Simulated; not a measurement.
# What HF and r²SCAN cost for Si2PH6F2

Si2PH6F2 has 11 atoms, and is taken here with a charge of +1 and with spin multiplicity 1. A run at the r²SCAN-D4/def2-SVP level (112 basis functions) needed 2.8 s, on 2 threads of an Intel Xeon Platinum 8259CL (Cascade Lake). Every run below took under ten seconds.

Neighbour distances include: Si–P 2.31 Å, Si–F 1.60 Å, P–H 1.38 Å, Si–H 1.45 to 1.49 Å. No bond of normal length joins HF and Si2PH5F, which come within 2.76 Å. Single points, computed with an electronic-structure code. Each one ran with 2 threads of an Intel Xeon Platinum 8259CL (Cascade Lake).

| Method | Basis | Energy (hartree) | HOMO–LUMO gap (eV) | Wall time | Notes |
| --- | --- | --- | --- | --- | --- |
| r²SCAN-D4 | def2-SVP (112 functions) | −1122.74798 | 2.53 | 2.8 s | no search from other starts |
| HF | STO-3G (43 functions) | −1107.49064 | – | 0.44 s |  |

No cost ratio is given, since the runs differ in settings.

The r²SCAN-D4/def2-SVP run was launched with `dft run input.yaml --threads 2 --pin off --max-ram 4350MiB --events-out events.jsonl --progress --plain --runs-dir runs`.

Each time is the wall time of a single run on a host shared with other jobs, which makes it rough. The times of the program are those of a development build of December 2026. Unless noted, its times include a search for a lower state from other starts. The results hold for the settings shown, and need not be converged.
